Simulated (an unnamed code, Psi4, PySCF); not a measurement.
# TiI4: results and run times by method

TiI4 (SMILES [I][Ti]([I])([I])[I]) has 5 atoms, and is taken here as neutral and with spin multiplicity 1. A run at the CCSD(T)/def2-TZVPP level (264 basis functions) needed 23 s in the unnamed code, on one NVIDIA H100 GPU and 2 threads of an AMD EPYC 7R13 (Zen 3).

Neighbour distances: Ti–I 2.53 Å. Single points, computed with the unnamed code. Settings: core potential.

| Method | Basis | Energy (hartree) | Correlation energy (hartree) | HOMO–LUMO gap (eV) | Wall time | Hardware | Notes |
| --- | --- | --- | --- | --- | --- | --- | --- |
| BLYP-D4 | def2-TZVPP (264 functions) | −2040.39660 | – | 2.33 | 8.5 s | 2 threads, AMD EPYC 7R13 (Zen 3) |  |
| revPBE-D4 | def2-TZVPP (264 functions) | −2040.64749 | – | 2.38 | 8.0 s | 2 threads, AMD EPYC 7R13 (Zen 3) |  |
| B97M-V | def2-TZVPP (264 functions) | −2040.27689 | – | 2.67 | 25 s | 2 threads, AMD EPYC 7R13 (Zen 3) |  |
| r²SCAN-D4 | def2-TZVPP (264 functions) | −2041.00433 | – | 2.64 | 15 s | 2 threads, AMD EPYC 7R13 (Zen 3) | also forces |
| BHLYP-D4 | def2-TZVPP (264 functions) | −2040.31724 | – | 5.99 | 21 s | 2 threads, AMD EPYC 7R13 (Zen 3) |  |
| HSE06-D4 | def2-TZVPP (264 functions) | −2040.39315 | – | 3.39 | 16 s | 2 threads, AMD EPYC 7R13 (Zen 3) |  |
| PBE0-D4 | def2-TZVPP (264 functions) | −2040.40672 | – | 4.13 | 16 s | 2 threads, AMD EPYC 7R13 (Zen 3) |  |
| B2PLYP | def2-TZVPP (264 functions) | −2039.73967 | – | – | 24 s | 2 threads, AMD EPYC 7R13 (Zen 3) | 21 frozen orbitals |
| MP2 | def2-QZVPP (421 functions) | −2038.46851 | −3.19355 | – | 16 s | 1 × NVIDIA H100 + 2 threads, AMD EPYC 7R13 (Zen 3) | 21 frozen orbitals |
| RPA@PBE | def2-TZVPP (264 functions) | −2038.27896 | −3.13322 | – | 23 s | 2 threads, AMD EPYC 7R13 (Zen 3) | 21 frozen orbitals |
| CCSD(T) | def2-TZVPP (264 functions) | −2037.64672 | −2.39134 | – | 23 s | 1 × NVIDIA H100 + 2 threads, AMD EPYC 7R13 (Zen 3) | 21 frozen orbitals |

With matching settings and hardware, PBE0-D4/def2-TZVPP took about 1.8 times as long as BLYP-D4/def2-TZVPP, B2PLYP/def2-TZVPP about 2.8 times and RPA@PBE/def2-TZVPP about 2.6 times. No ratio to BLYP-D4/def2-TZVPP is drawn for r²SCAN-D4/def2-TZVPP, MP2/def2-QZVPP or CCSD(T)/def2-TZVPP, since the runs differ in hardware or settings.

Neighbour distances: Ti–I 2.53 Å. Single points, computed with Psi4 1.11. Settings: def2-SVP (135 functions); core potential. Each run used 1 thread of an Intel Xeon 6975P-C (Granite Rapids).

| Method | Energy (hartree) | Correlation energy (hartree) | HOMO–LUMO gap (eV) | Notes |
| --- | --- | --- | --- | --- |
| PBE | −2040.14630 | – | 2.32 | also forces |
| HF | −2035.09161 | – | 9.59 | also forces |
| HSE06 | −2040.26111 | – | 3.29 | also forces |
| DSD-PBEP86 | −2037.99138 | – | – | 21 frozen orbitals; density fitting for correlation |
| MP2 | −2035.94345 | −0.85184 | – | 21 frozen orbitals |
| MP3 | −2035.85200 | −0.76039 | – | 21 frozen orbitals |

Neighbour distances: Ti–I 2.53 Å. Single points, run with PySCF 2.14.0. Settings: density fitting; core potential. Each run used 2 threads of an Intel Xeon Platinum 8259CL (Cascade Lake).

| Method | Basis | Energy (hartree) | Correlation energy (hartree) | HOMO–LUMO gap (eV) | Notes |
| --- | --- | --- | --- | --- | --- |
| PBE-D4 | def2-TZVPP (264 functions) | −2040.31171 | – | 2.37 |  |
| r²SCAN-D4 | def2-TZVPP (264 functions) | −2041.00436 | – | 2.64 |  |
| B3LYP-D4 | def2-TZVPP (264 functions) | −2040.95976 | – | 3.73 |  |
| PBE-QIDH | def2-TZVPP (264 functions) | −2039.68883 | – | – | 21 frozen orbitals |
| MP2 | def2-TZVPP (264 functions) | −2037.73266 | −2.47745 | – | 21 frozen orbitals |
| CCSD(T) | def2-SVP (135 functions) | −2035.96729 | −0.87581 | – | 21 frozen orbitals |

The CCSD(T)/def2-TZVPP run was launched with `dft run in.yaml --threads 2 --pin off --events-out ev --progress --plain --max-ram 32768MiB --backend cuda --devices 0, --max-vram 18GiB`.

Each time is the wall time of a single run on a shared host, where other jobs can slow it. Other jobs may have used the GPU too. The unnamed code was a development build of December 2026, and later builds may differ in speed. Unless noted, its times include a search for a lower state from other starts. Results belong to these settings; their convergence is not shown here.
